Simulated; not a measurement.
# Sn4Te3: results and run times by method

Sn4Te3 has 7 atoms, and is taken here as neutral and with spin multiplicity 1. A run at the RPA@PBE/def2-SVP level (182 basis functions) took 16 s, on 4 threads of an Arm Neoverse V1, building on an earlier run. Every run below took under a minute.

Neighbour distances: Sn–Te 2.92 to 2.97 Å, Sn–Sn 3.26 Å. Single points, run with an electronic-structure code. Settings: no search from other starts; core potential; started from an earlier run. Each one ran with 4 threads of an Arm Neoverse V1.

| Method | Basis | Energy (hartree) | Correlation energy (hartree) | HOMO–LUMO gap (eV) | Wall time | Notes |
| --- | --- | --- | --- | --- | --- | --- |
| PBE-D4 | def2-SVP (182 functions) | −1661.62402 | – | 2.04 | 4.5 s |  |
| r²SCAN-D4 | def2-TZVP (350 functions) | −1662.30054 | – | 2.29 | 24 s |  |
| B3LYP-D4 | def2-TZVP (350 functions) | −1662.23935 | – | 3.01 | 30 s |  |
| PBE0-D4 | def2-SVP (182 functions) | −1661.69254 | – | 3.32 | 10 s |  |
| MP2 | def2-SVP (182 functions) | −1655.43120 | −0.76000 | – | 10 s | 28 frozen orbitals |
| RPA@PBE | def2-SVP (182 functions) | −1655.75984 | −1.17920 | – | 16 s | 28 frozen orbitals |

No ratio to PBE-D4/def2-SVP is drawn for the higher levels, because of different settings or a start from an earlier run.

The RPA@PBE/def2-SVP run was launched with `dft run in.yaml --threads 4 --pin off --events-out ev --progress --plain --max-ram 4787MiB`.

Each time is the wall time of a single run on a host shared with other jobs, which makes it rough. The times of the program are those of a development build of December 2026. Results belong to these settings; their convergence is not shown here.
